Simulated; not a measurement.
# The cost of calculations on SiH4S2

SiH4S2 has 7 atoms, and is taken here as neutral and with spin multiplicity 1. A run at the CCSD(T)/def2-TZVPP level (182 basis functions) took 24 s, on 2 threads of an Intel Xeon Platinum 8175M (Skylake). Every run below took under a minute.

Neighbour distances: Si–S 1.96 to 2.50 Å, S–H 1.35 Å, Si–H 1.49 Å. Single points, run with an electronic-structure code. Each one ran with 2 threads of an Intel Xeon Platinum 8175M (Skylake).

| Method | Basis | Energy (hartree) | Correlation energy (hartree) | HOMO–LUMO gap (eV) | Wall time | Notes |
| --- | --- | --- | --- | --- | --- | --- |
| LDA | def2-TZVPP (182 functions) | −1084.39112 | – | – | 1.6 s |  |
| PBE-D4 | def2-TZVPP (182 functions) | −1087.83388 | – | – | 2.4 s |  |
| B97M-V | def2-TZVPP (182 functions) | −1088.04881 | – | – | 7.5 s |  |
| r²SCAN-D4 | def2-TZVPP (182 functions) | −1088.24457 | – | – | 4.0 s |  |
| HF | STO-3G (31 functions) | −1074.19401 | – | – | 0.20 s |  |
| B3LYP-D4 | def2-TZVPP (182 functions) | −1088.39351 | – | – | 3.3 s |  |
| PBE0-D4 | def2-TZVPP (182 functions) | −1087.92693 | – | 5.49 | 3.1 s |  |
| ωB97M-V | def2-TZVPP (182 functions) | −1088.24828 | – | – | 8.0 s |  |
| PBE-QIDH | def2-TZVPP (182 functions) | −1087.66445 | – | – | 6.0 s | 15 frozen orbitals |
| MP2 | def2-QZVPP (330 functions) | −1086.92609 | −0.53012 | – | 17 s | 15 frozen orbitals |
| RPA@PBE | def2-TZVPP (182 functions) | −1087.18784 | −0.87019 | – | 5.5 s | 15 frozen orbitals |
| CCSD(T) | def2-TZVPP (182 functions) | −1086.92717 | −0.56303 | – | 24 s | 15 frozen orbitals |

On like hardware and at like settings, PBE-QIDH/def2-TZVPP took about 2.5 times as long as PBE-D4/def2-TZVPP, RPA@PBE/def2-TZVPP about 2.3 times and CCSD(T)/def2-TZVPP about 10 times. No ratio to PBE-D4/def2-TZVPP is drawn for MP2/def2-QZVPP, since the runs differ in settings.

The CCSD(T)/def2-TZVPP run was launched with `dft run in.yaml --threads 2 --pin off --events-out ev --progress --plain --max-ram 4352MiB`.

Times are wall-clock times, each measured once on a shared host, where other jobs can slow it. The times of the program are those of a development build of December 2026. Unless noted, its times include a search for a lower state from other starts. The results hold for the settings shown, and need not be converged.
